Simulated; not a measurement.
# Timings for C4H3ClSe: LDA, CCSD(T) and more

C4H3ClSe (SMILES Clc1ccc[se]1) has 9 atoms, and is taken here as neutral and with spin multiplicity 1. A run at the CCSD(T)/def2-TZVPP level (256 basis functions) took 71 s, on 4 threads of an Intel Xeon 6975P-C (Granite Rapids).

Neighbour distances: C–Se 1.85 to 1.86 Å, C–Cl 1.70 Å, C–C 1.36 to 1.42 Å, C–H 1.08 Å. Single points, computed with an electronic-structure code. Each one ran with 4 threads of an Intel Xeon 6975P-C (Granite Rapids).

| Method | Basis | Energy (hartree) | Correlation energy (hartree) | HOMO–LUMO gap (eV) | Dipole (D) | Wall time | Notes |
| --- | --- | --- | --- | --- | --- | --- | --- |
| LDA | def2-TZVPP (256 functions) | −3009.71970 | – | 3.98 | – | 0.85 s |  |
| BLYP-D4 | def2-TZVPP (256 functions) | −3016.02553 | – | 3.97 | – | 1.3 s |  |
| B97M-V | def2-TZVPP (256 functions) | −3015.48271 | – | 4.36 | – | 4.6 s |  |
| r²SCAN-D4 | def2-TZVPP (256 functions) | −3015.90401 | – | 4.31 | 1.43 | 2.9 s | also forces |
| CAM-B3LYP-D4 | def2-TZVPP (256 functions) | −3016.08389 | – | 8.15 | – | 2.7 s |  |
| HSE06-D4 | def2-TZVPP (256 functions) | −3015.40773 | – | 5.10 | – | 2.5 s |  |
| PBE0-D4 | def2-TZVPP (256 functions) | −3015.42126 | – | 5.87 | – | 2.1 s |  |
| B2PLYP | def2-TZVPP (256 functions) | −3015.38738 | – | – | – | 4.2 s | 18 frozen orbitals |
| MP2 | def2-QZVPP (477 functions) | −3014.11656 | −1.45795 | – | – | 19 s | 18 frozen orbitals |
| RPA@PBE | def2-TZVPP (256 functions) | −3014.22185 | −1.69660 | – | – | 3.5 s | 18 frozen orbitals |
| CCSD(T) | def2-TZVPP (256 functions) | −3013.76717 | −1.17490 | – | – | 71 s | 18 frozen orbitals |

With matching settings and hardware, B2PLYP/def2-TZVPP took about 3.2 times as long as BLYP-D4/def2-TZVPP, RPA@PBE/def2-TZVPP about 2.7 times and CCSD(T)/def2-TZVPP about 54 times. No ratio to BLYP-D4/def2-TZVPP is drawn for r²SCAN-D4/def2-TZVPP or MP2/def2-QZVPP, since the runs differ in settings.

The CCSD(T)/def2-TZVPP run was launched with `dft run in.yaml --threads 4 --pin off --events-out ev --progress --plain --max-ram 10444MiB`.

Times are wall-clock times, each measured once on a host shared with other jobs, which makes it rough. The times of the program are those of a development build of December 2026. Unless noted, its times include a search for a lower state from other starts. The results hold for the settings shown, and need not be converged.
